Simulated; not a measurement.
# How long does CCSD(T) take for C3H3F2?

C3H3F2 has 8 atoms, and is taken here as neutral and with spin multiplicity 2. A run at the CCSD(T)/def2-SVP level (85 basis functions) finished in 35 s, on 1 thread of an Arm Neoverse V2. Every run below took under a minute.

Neighbour distances: C–F 1.33 to 1.35 Å, C–C 1.37 to 1.39 Å, C–H 1.09 Å. Single points, run with an electronic-structure code. Settings: def2-SVP (85 functions); unrestricted. Hardware for each run: 1 thread of an Arm Neoverse V2.
- PBE: 3.3 s; energy −315.15230 hartree
- HF: 0.93 s; energy −313.91891 hartree
- B3LYP: 3.9 s; energy −315.49000 hartree
- ωB97M-V: 17 s; energy −315.38006 hartree
- MP2 (5 frozen orbitals): 1.3 s; energy −314.63783 hartree, correlation energy −0.71893 hartree
- CCSD(T) (5 frozen orbitals): 35 s; energy −314.70303 hartree, correlation energy −0.78413 hartree

No ratio to PBE is drawn for the higher levels, because of different settings or searches for a lower state. ⟨S²⟩ of the unrestricted determinant reaches 0.96, against 0.75 for a pure spin state. MP2 gives 92 % of the correlation energy of CCSD(T).

The CCSD(T) run was launched with `dft run input.yaml --threads 1 --pin off --max-ram 3480MiB --events-out events.jsonl --progress --plain --runs-dir runs`.

Times are wall-clock times, each measured once on a shared host, where other jobs can slow it. The program was a development build of December 2026, and later builds may differ in speed. Unless noted, its times include a search for a lower state from other starts. Results belong to these settings; their convergence is not shown here.
